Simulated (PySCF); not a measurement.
# The cost of calculations on C4H10GeO

C4H10GeO (SMILES C=C[CH]([GeH3])OC) has 16 atoms, and is taken here as neutral and with spin multiplicity 1. An NMR calculation at the PBE0/pcSseg-1 level (176 basis functions) took 23 s in PySCF, on 1 thread of an Arm Neoverse V1. Every run below took under a minute.

Neighbour distances include: Ge–C 1.99 Å, C–O 1.40 to 1.42 Å, C–C 1.32 to 1.49 Å, Ge–H 1.49 to 1.50 Å. NMR calculations, run with PySCF 2.14.0 (with in-house routines). Settings: density fitting. Hardware for each run: 1 thread of an Arm Neoverse V1.

| Method | Basis | Mean C shielding (ppm) | Mean H shielding (ppm) | HOMO–LUMO gap (eV) | Wall time | Notes |
| --- | --- | --- | --- | --- | --- | --- |
| PBE0 | pcSseg-1 (176 functions) | 83.9 | 27.47 | 7.16 | 23 s |  |
| ωB97X | pcSseg-0 (90 functions) | 92.4 | 28.93 | 11.89 | 13 s | continuum solvent, dichloromethane; also field gradients |

No ratio is drawn from the two times, since the runs differ in settings.

Each time is the wall time of a single run on a shared host, where other jobs can slow it. Results belong to these settings; their convergence is not shown here.
